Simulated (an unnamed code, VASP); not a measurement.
# What PBE and HSE06 cost for CmNBr

The system is a crystal of composition CmNBr. A run at the HSE06 level (6 atoms, 6×6×2 k mesh) took 2.5 min in the unnamed code, on 4 threads of an Arm Neoverse V1, building on an earlier run.

Cell: 6 atoms, space group P4/nmm, edges of 3.905, 3.905 and 9.550 Å, angles of 90°, 24.27 Å³ per atom. Single points with forces, stress and populations, run with the unnamed code. Settings: plane waves to 420 eV with PAW. Hardware for each run: 4 threads of an Arm Neoverse V1.

| Method | k mesh | Gap (eV) | Pressure (GPa) | Largest force (eV/Å) | Net moment (μB) | Wall time | Notes |
| --- | --- | --- | --- | --- | --- | --- | --- |
| PBE+U | 6×6×4 | 0.47 | −5.5 | 1.725 | – | 12 s | U = 4 eV on Cm; no spin polarisation |
| HSE06 | 6×6×2 | none | −2.4 | 0.124 | 12.00 | 2.5 min | spin-polarised; started from an earlier run; also fields on a grid |

No cost ratio is given, since the runs differ in settings.

Another cell: 6 atoms, space group P4/nmm, edges of 3.876, 3.876 and 8.956 Å, angles of 90°, 22.43 Å³ per atom. Single point with forces, stress and populations, computed with VASP 6.6.1. Settings: plane waves to 800 eV with PAW (Br, Cm, N); an 8×8×4 k mesh; spin-polarised; r²SCAN. Result: no gap, pressure −0.9 GPa, largest force 0.157 eV/Å, net moment 12.00 μB.

The HSE06 run was launched with `dft run input.yaml --threads 4 --pin off --max-ram 6144MiB --backend cpu --events-out ev --progress --plain --runs-dir out`.

Each time is the wall time of a single run on a host shared with other jobs, which makes it rough. The times of the unnamed code are those of a development build of December 2026. With spin, its times can include a search for a lower state. Gaps are read on the k mesh, which can miss the band edges. Some runs may not have reached the lowest state. The results hold for the settings shown, and need not be converged.
